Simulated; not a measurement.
# How long does CCSD(T) take for CH6B2O?

CH6B2O has 10 atoms, and is taken here as neutral and with spin multiplicity 1. A run at the CCSD(T)/def2-TZVPP level (208 basis functions) took 67 s, on 2 threads of an AMD EPYC 7R43 (Zen 3). Every run below took under five minutes.

Neighbour distances include: B–O 1.62 Å, B–C 1.53 Å, B–B 1.52 Å, O–H 0.96 Å. Single points, run with an electronic-structure code. Settings: def2-TZVPP (208 functions). Hardware for each run: 2 threads of an AMD EPYC 7R43 (Zen 3).

| Method | Energy (hartree) | Correlation energy (hartree) | HOMO–LUMO gap (eV) | Wall time | Notes |
| --- | --- | --- | --- | --- | --- |
| PBE-D4 | −166.37011 | – | – | 2.5 s |  |
| r²SCAN-D4 | −166.49135 | – | – | 3.3 s |  |
| B3LYP-D4 | −166.61782 | – | – | 2.2 s |  |
| PBE0-D4 | −166.39044 | – | 2.89 | 2.3 s |  |
| ωB97M-V | −166.51168 | – | – | 7.5 s |  |
| CCSD(T) | −166.23346 | −0.69336 | – | 67 s | 4 frozen orbitals |

At the same numerical settings on the same kind of machine, r²SCAN-D4 took about 1.3 times as long as PBE-D4, ωB97M-V about 3.0 times and CCSD(T) about 27 times.

The CCSD(T) run was launched with `dft run in.yaml --threads 2 --pin off --events-out ev --progress --plain --max-ram 4352MiB`.

Times are wall-clock times, each measured once on a shared host, where other jobs can slow it. The times of the program are those of a development build of December 2026. Unless noted, its times include a search for a lower state from other starts. The results hold for the settings shown, and need not be converged.
